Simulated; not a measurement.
# What PBE and CCSD(T) cost for C2H7Al

C2H7Al has 10 atoms, and is taken here as neutral and with spin multiplicity 1. A run at the CCSD(T)/def2-TZVPP level (202 basis functions) finished in 51 s, on 2 threads of an Arm Neoverse V1.

Neighbour distances: Al–C 1.79 to 1.94 Å, C–H 1.09 Å, H–H 0.77 Å. No bond of normal length joins C2H5Al and H2, which come within 2.09 Å. Single points, computed with an electronic-structure code. Each run used 2 threads of an Arm Neoverse V1.

| Method | Basis | Energy (hartree) | Correlation energy (hartree) | HOMO–LUMO gap (eV) | Wall time | Notes |
| --- | --- | --- | --- | --- | --- | --- |
| LDA | def2-TZVPP (202 functions) | −320.94603 | – | – | 1.3 s |  |
| PBE-D4 | def2-TZVPP (202 functions) | −322.53828 | – | – | 2.2 s |  |
| B97M-V | def2-TZVPP (202 functions) | −322.73193 | – | – | 11 s |  |
| r²SCAN-D4 | def2-TZVPP (202 functions) | −322.70962 | – | – | 4.6 s |  |
| HF | STO-3G (26 functions) | −317.70146 | – | – | 0.10 s |  |
| B3LYP-D4 | def2-TZVPP (202 functions) | −322.83299 | – | – | 2.5 s |  |
| PBE0-D4 | def2-TZVPP (202 functions) | −322.57190 | – | 4.56 | 3.1 s |  |
| ωB97M-V | def2-TZVPP (202 functions) | −322.70947 | – | – | 8.5 s |  |
| B2PLYP | def2-TZVPP (202 functions) | −322.58913 | – | – | 6.5 s | 7 frozen orbitals |
| MP2 | def2-QZVPP (394 functions) | −322.15040 | −0.49325 | – | 25 s | 7 frozen orbitals |
| RPA@PBE | def2-TZVPP (202 functions) | −322.43503 | −0.82362 | – | 6.0 s | 7 frozen orbitals |
| CCSD(T) | def2-TZVPP (202 functions) | −322.16931 | −0.52367 | – | 51 s | 7 frozen orbitals |

With matching settings and hardware, B2PLYP/def2-TZVPP took about 3.0 times as long as PBE-D4/def2-TZVPP, RPA@PBE/def2-TZVPP about 2.8 times and CCSD(T)/def2-TZVPP about 24 times. No ratio to PBE-D4/def2-TZVPP is drawn for MP2/def2-QZVPP, since the runs differ in settings.

The CCSD(T)/def2-TZVPP run was launched with `dft run in.yaml --threads 2 --pin off --events-out ev --progress --plain --max-ram 4352MiB`.

Each time is the wall time of a single run on a shared host, where other jobs can slow it. The program was a development build of December 2026, and later builds may differ in speed. Unless noted, its times include a search for a lower state from other starts. The results hold for the settings shown, and need not be converged.
